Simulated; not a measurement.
# Timings for Cs8PbSn7Br24: PBEsol and HSE06

The system is a periodic cell of composition Cs8PbSn7Br24. A run at the HSE06 level (40 atoms, 1×1×1 shifted k mesh) needed 14 s, on one NVIDIA GB200 GPU and 8 threads of an Arm Neoverse V2. Every run below took under a minute.

Cell: 40 atoms, space group P1, edges of 11.522 Å, angles of 90°, 38.24 Å³ per atom. Single point with forces, populations and analysis of states, computed with an electronic-structure code. Settings: plane waves to 420 eV with PAW; a 1×1×1 shifted k mesh; no spin polarisation; symmetry off. HSE06 took 14 s on one NVIDIA GB200 GPU and 8 threads of an Arm Neoverse V2. Result: gap 3.01 eV, largest force 0.039 eV/Å.

Starting cell: 40 atoms, edges of 11.532 Å, angles of 90°, 38.34 Å³ per atom. Relaxation of the atoms and part of the cell, computed with an electronic-structure code. Further output: populations. Settings: plane waves to 420 eV with PAW; a 1×1×1 shifted k mesh; no spin polarisation; symmetry off. PBEsol took 4.3 s on one NVIDIA GB200 GPU and 8 threads of an Arm Neoverse V2. Result: relaxed volume 38.24 Å³/atom, gap 2.33 eV.

The HSE06 run was launched with `dft run in.yaml --threads 8 --pin off --max-ram 118750MiB --runs-dir r --events-out ev --progress --plain --backend cuda --devices 0, --max-vram 170GiB`.

Each time is the wall time of a single run on a host shared with other jobs, which makes it rough. Other jobs may have used the GPU too. The times of the program are those of a development build of December 2026. Gaps are read on the k mesh, which can miss the band edges. Results belong to these settings; their convergence is not shown here.
